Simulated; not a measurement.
# Timings for InSiNH6O2: LDA, CCSD(T) and more

InSiNH6O2 (SMILES [NH2][In]([OH])[O][SiH3]) has 11 atoms, and is taken here as neutral and with spin multiplicity 1. A run at the CCSD(T)/def2-TZVPP level (269 basis functions) finished in 5.5 min, on 4 threads of an Arm Neoverse V2. Every run below took under ten minutes.

Neighbour distances include: In–O 1.97 to 1.99 Å, In–N 2.00 Å, Si–O 1.62 Å, Si–H 1.49 to 1.50 Å. Single points, run with an electronic-structure code. Settings: core potential. Each one ran with 4 threads of an Arm Neoverse V2.

| Method | Basis | Energy (hartree) | Correlation energy (hartree) | HOMO–LUMO gap (eV) | Dipole (D) | Wall time | Notes |
| --- | --- | --- | --- | --- | --- | --- | --- |
| LDA | def2-TZVPP (269 functions) | −685.58398 | – | 3.78 | – | 1.3 s |  |
| revPBE-D4 | def2-TZVPP (269 functions) | −688.55797 | – | 3.93 | – | 2.2 s |  |
| B97M-V | def2-TZVPP (269 functions) | −688.49131 | – | 4.29 | – | 9.5 s |  |
| r²SCAN-D4 | def2-TZVPP (269 functions) | −688.56317 | – | 4.43 | 1.97 | 4.9 s | also forces |
| HSE06-D4 | def2-TZVPP (269 functions) | −688.25563 | – | 5.42 | – | 3.7 s |  |
| PBE0-D4 | def2-TZVPP (269 functions) | −688.27369 | – | 6.19 | – | 3.5 s |  |
| ωB97X-V | def2-TZVPP (269 functions) | −688.48592 | – | 10.67 | – | 9.0 s |  |
| B2PLYP | def2-TZVPP (269 functions) | −688.15029 | – | – | – | 6.5 s | 12 frozen orbitals |
| MP2 | def2-QZVPP (503 functions) | −687.38921 | −1.36699 | – | – | 23 s | 12 frozen orbitals |
| RPA@PBE | def2-TZVPP (269 functions) | −687.64139 | −1.72360 | – | – | 7.5 s | 12 frozen orbitals |
| CCSD(T) | def2-TZVPP (269 functions) | −687.17136 | −1.17110 | – | – | 5.5 min | 12 frozen orbitals |

On like hardware and at like settings, B2PLYP/def2-TZVPP took about 5.0 times as long as LDA/def2-TZVPP, RPA@PBE/def2-TZVPP about 5.8 times and CCSD(T)/def2-TZVPP about 250 times. No ratio to LDA/def2-TZVPP is drawn for r²SCAN-D4/def2-TZVPP or MP2/def2-QZVPP, since the runs differ in settings.

The CCSD(T)/def2-TZVPP run was launched with `dft run in.yaml --threads 4 --pin off --events-out ev --progress --plain --max-ram 10444MiB`.

Times are wall-clock times, each measured once on a shared host, where other jobs can slow it. The program was a development build of December 2026, and later builds may differ in speed. Unless noted, its times include a search for a lower state from other starts. The results hold for the settings shown, and need not be converged.
